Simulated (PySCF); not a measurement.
The cost of calculations on C3H5FSi

C3H5FSi (SMILES CC#C[SiH2]F) has 10 atoms, and is taken here as neutral and with spin multiplicity 1. An NMR calculation at the PBE0/pcSseg-1 level (117 basis functions) needed 13 s in PySCF, on 1 thread of an Arm Neoverse N1. Every run below took under a minute.

Neighbour distances include: Si–F 1.63 Å, Si–C 1.82 Å, C–C 1.22 to 1.45 Å, Si–H 1.49 Å. NMR calculations, computed with PySCF 2.14.0 (with in-house routines). Settings: density fitting. Each run used 1 thread of an Arm Neoverse N1.

Method  Basis                     Mean C shielding (ppm)  Mean H shielding (ppm)  HOMO–LUMO gap (eV)  Wall time  Notes
PBE     pcSseg-2 (257 functions)  110.7                   27.82                   5.23                48 s
PBE0    pcSseg-1 (117 functions)  115.8                   27.87                   7.43                13 s       continuum solvent, water; also field gradients

No cost ratio is given, since the runs differ in settings.

Each time is the wall time of a single run on a shared host, where other jobs can slow it. The results hold for the settings shown, and need not be converged.
